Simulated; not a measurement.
# CsNO3: results and run times by method

The system is a crystal of composition CsNO3. A run at the r²SCAN level (5 atoms, 6×6×6 k mesh) took 11 s, on 1 thread of an Intel Xeon 6975P-C (Granite Rapids). Every run below took under a minute.

Cell: 5 atoms, space group R3m, edges of 5.004 Å, angles of 73.4°, 22.43 Å³ per atom. Single points, computed with an electronic-structure code. Settings: a 6×6×6 k mesh; no spin polarisation. Each run used 1 thread of an Intel Xeon 6975P-C (Granite Rapids).

| Method | Basis | Gap (eV) | Pressure (GPa) | Largest force (eV/Å) | Wall time | Notes |
| --- | --- | --- | --- | --- | --- | --- |
| PBE | PAW, 420 eV | 3.21 | – | – | 5.9 s | started from an earlier run; also bands on a path |
| r²SCAN | PAW, 500 eV | 3.72 | −1.9 | 0.661 | 11 s | also forces and stress |

No cost ratio is given, since the runs differ in settings. The forces show that the atoms are well away from equilibrium.

The r²SCAN run was launched with `dft run input.yaml --threads 1 --pin off --max-ram 2560MiB --backend cpu --events-out ev --progress --plain --runs-dir out`.

Each time is the wall time of a single run on a shared host, where other jobs can slow it. The times of the program are those of a development build of December 2026. Gaps are read on the k mesh, which can miss the band edges. Results belong to these settings; their convergence is not shown here.
